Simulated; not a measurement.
# What HF and r²SCAN cost for C4H6N2OS

C4H6N2OS (SMILES CS(=O)c1ncc[nH]1) has 14 atoms, and is taken here as neutral and with spin multiplicity 1. A run at the r²SCAN-D4/def2-SVP level (146 basis functions) needed 2.2 s, on 4 threads of an Arm Neoverse V1. Every run below took under ten seconds.

Neighbour distances include: S–O 1.47 Å, C–S 1.80 to 1.85 Å, C–N 1.31 to 1.36 Å, C–C 1.37 Å. Single points, computed with an electronic-structure code. Each one ran with 4 threads of an Arm Neoverse V1.

| Method | Basis | Energy (hartree) | Wall time | Notes |
| --- | --- | --- | --- | --- |
| r²SCAN-D4 | def2-SVP (146 functions) | −738.30869 | 2.2 s | no search from other starts |
| HF | STO-3G (50 functions) | −727.41175 | 0.22 s |  |

No ratio is drawn from the two times, since the runs differ in settings.

The r²SCAN-D4/def2-SVP run was launched with `dft run input.yaml --threads 4 --pin off --max-ram 7830MiB --events-out events.jsonl --progress --plain --runs-dir runs`.

Each time is the wall time of a single run on a host shared with other jobs, which makes it rough. The program was a development build of December 2026, and later builds may differ in speed. Unless noted, its times include a search for a lower state from other starts. The results hold for the settings shown, and need not be converged.
